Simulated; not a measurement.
# What PBE and CCSDT(Q) cost for Ga2HF

Ga2HF has 4 atoms, and is taken here with a charge of +1 and with spin multiplicity 2. A run at the CCSDT(Q)/cc-pVDZ level (73 basis functions) took 68 s, on 1 thread of an Intel Xeon at 2.6 GHz. Every run below took under five minutes.

Neighbour distances: Ga–Ga 2.49 Å, Ga–F 1.76 Å, Ga–H 1.57 Å. Single points, computed with an electronic-structure code. Settings: unrestricted. Hardware for each run: 1 thread of an Intel Xeon at 2.6 GHz.

| Method | Basis | Energy (hartree) | Correlation energy (hartree) | Wall time | Notes |
| --- | --- | --- | --- | --- | --- |
| BLYP | cc-pVDZ (73 functions) | −3949.97117 | – | 2.5 s |  |
| PBE | cc-pVDZ (73 functions) | −3949.15051 | – | 2.2 s |  |
| r²SCAN | cc-pVDZ (73 functions) | −3949.75536 | – | 6.0 s |  |
| HF | cc-pVDZ (73 functions) | −3946.22961 | – | 9.5 s |  |
| B3LYP | cc-pVDZ (73 functions) | −3949.92846 | – | 3.9 s |  |
| PBE0 | cc-pVDZ (73 functions) | −3949.22455 | – | 4.0 s |  |
| ωB97M-V | cc-pVDZ (73 functions) | −3949.59585 | – | 16 s |  |
| B2PLYP | cc-pVDZ (73 functions) | −3948.92621 | – | 6.0 s | 29 frozen orbitals |
| MP2 | STO-3G (42 functions) | −3900.42577 | −0.05053 | 35 s | 29 frozen orbitals |
| RPA@PBE | cc-pVDZ (73 functions) | −3946.63193 | −0.46439 | 3.3 s | 29 frozen orbitals |
| CCSD(T) | cc-pVDZ (73 functions) | −3946.52687 | −0.29727 | 18 s | 29 frozen orbitals |
| CCSDT(Q) | cc-pVDZ (73 functions) | −3946.52844 | −0.29882 | 68 s | 29 frozen orbitals |

No ratio to PBE/cc-pVDZ is drawn for the higher levels, because of different settings or searches for a lower state. ⟨S²⟩ of the unrestricted determinant reaches 1.91, against 0.75 for a pure spin state. CCSDT(Q)/cc-pVDZ lies 1.57 millihartree below CCSD(T)/cc-pVDZ.

The CCSDT(Q)/cc-pVDZ run was launched with `dft run in.yaml --threads 1 --pin off --events-out ev --progress --plain --max-ram 2393MiB`.

Each time is the wall time of a single run on a shared host, where other jobs can slow it. The program was a development build of December 2026, and later builds may differ in speed. Unless noted, its times include a search for a lower state from other starts. The results hold for the settings shown, and need not be converged.
